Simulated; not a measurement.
# What PBE and r²SCAN cost for Pt2Ga

The system is a crystal of composition Pt2Ga. A run at the r²SCAN level (3 atoms, 10×10×10 k mesh) took 7.9 s, on 1 thread of an Intel Xeon at 2.7 GHz. Every run below took under a minute.

Cell: 3 atoms, space group Fm-3m, edges of 4.154 Å, angles of 60°, 16.89 Å³ per atom. Single points with forces and stress, run with an electronic-structure code. Settings: a 10×10×10 k mesh; no spin polarisation. Each one ran with 1 thread of an Intel Xeon at 2.7 GHz.

| Method | Basis | Gap (eV) | Pressure (GPa) | Wall time | Notes |
| --- | --- | --- | --- | --- | --- |
| PBE | PAW, 420 eV | none | 0.0 | 27 s | also bands on a path, DOS, Bader charges, populations and fields on a grid |
| r²SCAN | PAW, 500 eV | none | −5.2 | 7.9 s |  |

No cost ratio is given, since the runs differ in settings.

The r²SCAN run was launched with `dft run input.yaml --threads 1 --pin off --max-ram 2560MiB --backend cpu --events-out ev --progress --plain --runs-dir out`.

Times are wall-clock times, each measured once on a shared host, where other jobs can slow it. The times of the program are those of a development build of December 2026. The results hold for the settings shown, and need not be converged.
